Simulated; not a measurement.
# The cost of calculations on CHSSi2

CHSSi2 has 5 atoms, and is taken here with a charge of +1 and with spin multiplicity 3, which need not be its ground state. A run at the PBE0/def2-TZVPD level (178 basis functions) needed 35 s, on 1 thread of an Intel Xeon 6975P-C (Granite Rapids).

Neighbour distances: Si–S 2.27 Å, C–S 1.98 Å, Si–C 1.88 Å, C–H 1.10 Å. Single point, computed with an electronic-structure code. Settings: def2-TZVPD (178 functions); unrestricted. PBE0 took 35 s on 1 thread of an Intel Xeon 6975P-C (Granite Rapids). Result: energy −1015.08591 hartree.

Another geometry was used too. Neighbour distances: Si–S 2.31 Å, C–S 1.91 Å, Si–C 1.91 Å, C–H 1.09 Å. Single point, run with an electronic-structure code. Settings: def2-SVP (73 functions); unrestricted; no search from other starts. r²SCAN-D4 took 5.7 s on 1 thread of an Intel Xeon 6975P-C (Granite Rapids). Result: energy −1015.02354 hartree.

The PBE0/def2-TZVPD run was launched with `dft run input.yaml --threads 1 --pin off --max-ram 2610MiB --events-out events.jsonl --progress --plain --runs-dir runs`.

Times are wall-clock times, each measured once on a shared host, where other jobs can slow it. The program was a development build of December 2026, and later builds may differ in speed. Unless noted, its times include a search for a lower state from other starts. The results hold for the settings shown, and need not be converged.
